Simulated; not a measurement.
# Timings for CH2Te: r²SCAN, CCSD(T) and more

CH2Te (SMILES C#[TeH]) has 4 atoms, and is taken here as neutral and with spin multiplicity 1. A run at the CCSD(T)/def2-TZVPP level (109 basis functions) took 7.2 s, on 1 thread of an Intel Xeon 6975P-C (Granite Rapids).

Neighbour distances: C–Te 1.98 Å, Te–H 1.68 Å, C–H 1.10 Å. Single points, run with an electronic-structure code. Each one ran with 1 thread of an Intel Xeon 6975P-C (Granite Rapids).
- r²SCAN-D4 (def2-SVP, 50 functions; no search from other starts; core potential): 0.54 s; energy −307.23049 hartree
- HF (STO-3G, 34 functions): 0.20 s; energy −6585.52240 hartree

No cost ratio is given, since the runs differ in settings.

Another geometry was used too. Neighbour distances: C–Te 2.01 Å, Te–H 1.68 Å, C–H 1.12 Å. Single point, run with an electronic-structure code. Settings: def2-TZVPP (109 functions); core potential. CCSD(T) (5 frozen orbitals) took 7.2 s on 1 thread of an Intel Xeon 6975P-C (Granite Rapids). Result: energy −306.55132 hartree, correlation energy −0.63387 hartree.

The CCSD(T)/def2-TZVPP run was launched with `dft run input.yaml --threads 1 --pin off --max-ram 2610MiB --events-out events.jsonl --progress --plain --runs-dir runs`.

Times are wall-clock times, each measured once on a shared host, where other jobs can slow it. The times of the program are those of a development build of December 2026. Unless noted, its times include a search for a lower state from other starts. Results belong to these settings; their convergence is not shown here.
